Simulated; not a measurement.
# Cd14H34S14: results and run times by method

Cd14H34S14 has 62 atoms, and is taken here as neutral and with spin multiplicity 1. A run at the RPA@PBE/def2-SVP level (856 basis functions) took 20 s, on one NVIDIA H100 GPU and 11 threads of an AMD EPYC 7R13 (Zen 3), building on an earlier run. Every run below took under a minute.

Neighbour distances include: Cd–Cd 3.11 to 3.16 Å, Cd–S 2.48 to 3.06 Å, Cd–H 1.68 to 2.11 Å, S–H 1.36 to 1.44 Å. No bond of normal length joins Cd14H30S14, H2 and H2, which come within 2.27 Å. Single points, computed with an electronic-structure code. Settings: no search from other starts; core potential. Each one ran with one NVIDIA H100 GPU and 11 threads of an AMD EPYC 7R13 (Zen 3).

| Method | Basis | Energy (hartree) | Correlation energy (hartree) | HOMO–LUMO gap (eV) | Dipole (D) | Wall time | Notes |
| --- | --- | --- | --- | --- | --- | --- | --- |
| PBE-D4 | def2-SVP (856 functions) | −7939.67607 | – | 3.25 | – | 7.5 s | density fitting; started from an earlier run |
| r²SCAN-D4 | def2-TZVP (1282 functions) | −7944.96106 | – | 3.69 | – | 12 s | density fitting; started from an earlier run |
| PBE0-D3(BJ)-ATM | def2-mTZVP (872 functions) | −7942.36579 | – | – | 6.70 | 14 s | density fitting; also forces |
| MP2 | def2-SVP (856 functions) | −7926.88315 | −7.49636 | – | – | 18 s | 70 frozen orbitals; started from an earlier run |
| RPA@PBE | def2-SVP (856 functions) | −7929.79717 | −10.92217 | – | – | 20 s | 70 frozen orbitals; started from an earlier run |

No ratio to PBE-D4/def2-SVP is drawn for the higher levels, since the runs differ in settings.

The RPA@PBE/def2-SVP run was launched with `dft run in.yaml --threads 11 --pin off --events-out ev --progress --plain --max-ram 174080MiB --backend cuda --devices 0, --max-vram 75GiB`.

Each time is the wall time of a single run on a host shared with other jobs, which makes it rough. The times of the program are those of a development build of December 2026. The results hold for the settings shown, and need not be converged.
